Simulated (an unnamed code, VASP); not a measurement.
# What PBE and HSE06 cost for NbP

The system is a crystal of composition NbP. A run at the HSE06 level (2 atoms, 6×6×6 k mesh) finished in 12 min in VASP, with 4 MPI ranks on an Intel Xeon Platinum 8488C (Sapphire Rapids).

Cell: 2 atoms, space group F-43m, edges of 3.909 Å, angles of 60°, 21.11 Å³ per atom. Single points with populations, run with VASP 6.6.1. Settings: spin-polarised.

| Method | Basis | k mesh | Gap (eV) | Pressure (GPa) | Wall time | Hardware | Notes |
| --- | --- | --- | --- | --- | --- | --- | --- |
| PBEsol | PAW (Nb_sv, P), 500 eV | 14×14×14 | none | −0.1 | 2.3 min | 1 MPI rank, Intel Xeon | also fields on a grid |
| r²SCAN | PAW (Nb_sv, P), 520 eV | 14×14×14 | none | 2.5 | 10 min | 1 MPI rank, Intel Xeon 6975P-C (Granite Rapids) |  |
| HSE06 | PAW (Nb_sv, P), 400 eV | 6×6×6 | none | 0.1 | 12 min | 4 MPI ranks, Intel Xeon Platinum 8488C (Sapphire Rapids) |  |

No ratio to PBEsol is drawn for r²SCAN or HSE06, since the runs differ in hardware and settings. The times of r²SCAN and HSE06 include a first step with PBE, which took 2.6 min and 7.7 s. A busy host probably lengthened the run of HSE06.

Starting cell: 2 atoms, space group F-43m, edges of 3.808 Å, angles of 60°, 19.52 Å³ per atom. Relaxations of cell and atoms, computed with the unnamed code. Settings: a 6×6×6 k mesh; no spin polarisation.

| Method | Basis | Relaxed volume (Å³/atom) | Gap (eV) |
| --- | --- | --- | --- |
| PBE | PAW, 420 eV | 21.78 | none |
| r²SCAN | PAW, 500 eV | 21.68 | none |

Each step of the HSE06 run was launched with `mpirun -np 4 vasp_std > vasp.out`.

Each time is the wall time of a single run on a host shared with other jobs, which makes it rough. Results belong to these settings; their convergence is not shown here.
